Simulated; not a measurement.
# How long does HSE06 take for AgGa32P32?

The system is a supercell of composition AgGa32P32. A run at the HSE06 level (65 atoms, 1×1×1 shifted k mesh) finished in 48 s, on one NVIDIA GB200 GPU and 8 threads of an Arm Neoverse V2. Every run below took under a minute.

Cell: 65 atoms, edges of 10.877 Å, angles of 90°, 19.80 Å³ per atom. Single point with forces, populations and analysis of states, run with an electronic-structure code. Settings: plane waves to 420 eV with PAW; a 1×1×1 shifted k mesh; spin-polarised; symmetry off. HSE06 took 48 s on one NVIDIA GB200 GPU and 8 threads of an Arm Neoverse V2. Result: largest force 0.078 eV/Å.

At one k point in this cell, the results of HSE06 may be off.

Starting cell: 65 atoms, edges of 10.877 Å, angles of 90°, 19.80 Å³ per atom. Its atoms' positions may differ from those above. Relaxation of the atoms, run with an electronic-structure code. Further output: populations. Settings: plane waves to 420 eV with PAW; a 1×1×1 shifted k mesh; spin-polarised; symmetry off. PBEsol took 6.1 s on one NVIDIA GB200 GPU and 8 threads of an Arm Neoverse V2. Result: gap 0.08 eV, net moment 0.96 μB.

The HSE06 run was launched with `dft run in.yaml --threads 8 --pin off --max-ram 118750MiB --runs-dir r --events-out ev --progress --plain --backend cuda --devices 0, --max-vram 170GiB`.

Times are wall-clock times, each measured once on a shared host, where other jobs can slow it. Other jobs may have used the GPU too. The program was a development build of December 2026, and later builds may differ in speed. With spin, its times can include a search for a lower state. Gaps lie between the cell's highest filled and lowest empty level on the k mesh. The results hold for the settings shown, and need not be converged.
